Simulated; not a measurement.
# The cost of calculations on C2H3OSi

C2H3OSi has 7 atoms, and is taken here with a charge of −1 and with spin multiplicity 1. A run at the CCSD(T)/def2-TZVPPD level (213 basis functions) finished in 68 s, on 2 threads of an Arm Neoverse V2. Every run below took under five minutes.

Neighbour distances include: Si–C 1.89 to 1.95 Å, C–O 1.37 Å, C–C 1.31 Å, Si–H 1.58 Å. Single points, computed with an electronic-structure code. Settings: def2-TZVPPD (213 functions). Each one ran with 2 threads of an Arm Neoverse V2.
- PBE-D4: 2.3 s; energy −442.41619 hartree
- r²SCAN-D4: 4.2 s; energy −442.62147 hartree
- B3LYP-D4: 3.3 s; energy −442.76533 hartree
- PBE0-D4: 2.8 s; energy −442.44016 hartree, HOMO–LUMO gap 3.18 eV
- ωB97M-V: 11 s; energy −442.65922 hartree
- CCSD(T) (8 frozen orbitals): 68 s; energy −441.98459 hartree, correlation energy −0.74440 hartree

On like hardware and at like settings, r²SCAN-D4 took about 1.9 times as long as PBE-D4, ωB97M-V about 4.7 times and CCSD(T) about 30 times. The highest filled level lies above zero in at least one run, where the extra charge is then held only by the finite basis.

The CCSD(T) run was launched with `dft run in.yaml --threads 2 --pin off --events-out ev --progress --plain --max-ram 4352MiB`.

Each time is the wall time of a single run on a shared host, where other jobs can slow it. The program was a development build of December 2026, and later builds may differ in speed. Unless noted, its times include a search for a lower state from other starts. The results hold for the settings shown, and need not be converged.
